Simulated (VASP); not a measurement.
How long does r²SCAN take for MgSnO2?

The system is a crystal of composition MgSnO2. A run at the r²SCAN level (8 atoms, 6×6×6 k mesh) took 26 min in VASP, with 1 MPI rank on an AMD EPYC (Zen 5).

Cell: 8 atoms, space group C2/c, edges of 5.454, 5.454 and 5.576 Å, angles of 115°, 115° and 89.4°, 16.66 Å³ per atom. Single points with forces and stress, run with VASP 6.6.1. Settings: a 6×6×6 k mesh; no spin polarisation.

Method  Basis                      Gap (eV)  Pressure (GPa)  Largest force (eV/Å)  Wall time  Hardware
PBE     PAW (Mg, O, Sn_d), 600 eV  1.12      −0.1            0.075                 7.8 min    1 MPI rank, Intel Xeon
r²SCAN  PAW (Mg, O, Sn_d), 660 eV  1.26      −3.6            0.308                 26 min     1 MPI rank, AMD EPYC (Zen 5)

No ratio is drawn from the two times, since the runs differ in hardware and settings. The time of r²SCAN includes a first step with PBE, which took 6.4 min.

Each step of the r²SCAN run was launched with:
    mpirun -np 1 vasp_std > vasp.out

Each time is the wall time of a single run on a host shared with other jobs, which makes it rough. Gaps are read on the k mesh, which can miss the band edges. Results belong to these settings; their convergence is not shown here.
